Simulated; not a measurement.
# How long does HSE06 take for Hf7O15F?

The system is a supercell of composition Hf7O15F with a charge of −3 per cell. A run at the HSE06 level (23 atoms, 1×1×1 shifted k mesh) took 7.5 s, on one NVIDIA H100 GPU and 2 threads of an AMD EPYC 7R13 (Zen 3), building on an earlier run. Every run below took under ten seconds.

Cell: 23 atoms, edges of 7.192, 7.352 and 7.330 Å, angles of 58.7°, 60.8° and 60.5°, 11.91 Å³ per atom. Single points with forces, run with an electronic-structure code. Settings: a 1×1×1 shifted k mesh; no spin polarisation. Each one ran with one NVIDIA H100 GPU and 2 threads of an AMD EPYC 7R13 (Zen 3).

| Method | Basis | Gap (eV) | Largest force (eV/Å) | Wall time | Notes |
| --- | --- | --- | --- | --- | --- |
| PBE | PAW (an earlier set), 550 eV | 4.55 | 0.032 | 2.5 s |  |
| r²SCAN | PAW (an earlier set), 500 eV | 5.04 | 0.256 | 3.1 s |  |
| HSE06 | PAW (an earlier set), 420 eV | 6.23 | 0.325 | 7.5 s | started from an earlier run; also populations and analysis of states |

No ratio to PBE is drawn for r²SCAN or HSE06, since the runs differ in settings.

Times are wall-clock times, each measured once on a host shared with other jobs, which makes it rough. Other jobs may have used the GPU too. The times of the program are those of a development build of December 2026. Gaps lie between the cell's highest filled and lowest empty level on the k mesh. The 1×1×1 mesh is coarse, and a denser one would cost more. The results hold for the settings shown, and need not be converged.
